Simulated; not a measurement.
The cost of calculations on HfW14

The system is a supercell of composition HfW14. A run at the r²SCAN level (15 atoms, 3×3×3 k mesh) took 17 s, on 8 threads of an Arm Neoverse V1. Every run below took under a minute.

Cell: 15 atoms, edges of 6.368 Å, angles of 90°, 17.22 Å³ per atom. Single points with forces, computed with an electronic-structure code. Settings: a 3×3×3 k mesh; no spin polarisation. Hardware for each run: 8 threads of an Arm Neoverse V1.

Method  Basis                         Gap (eV)  Largest force (eV/Å)  Wall time
LDA     PAW (an earlier set), 420 eV  none      0.179                 8.5 s
PBEsol  PAW (an earlier set), 420 eV  none      0.107                 8.5 s
r²SCAN  PAW (an earlier set), 500 eV  none      0.172                 17 s

No ratio to LDA is drawn for r²SCAN, since the runs differ in settings.

The r²SCAN run was launched with:
    dft run input.yaml --threads 8 --pin off --max-ram 18841MiB --backend cpu --events-out ev --progress --plain --runs-dir out

Times are wall-clock times, each measured once on a host shared with other jobs, which makes it rough. The times of the program are those of a development build of December 2026. Results belong to these settings; their convergence is not shown here.
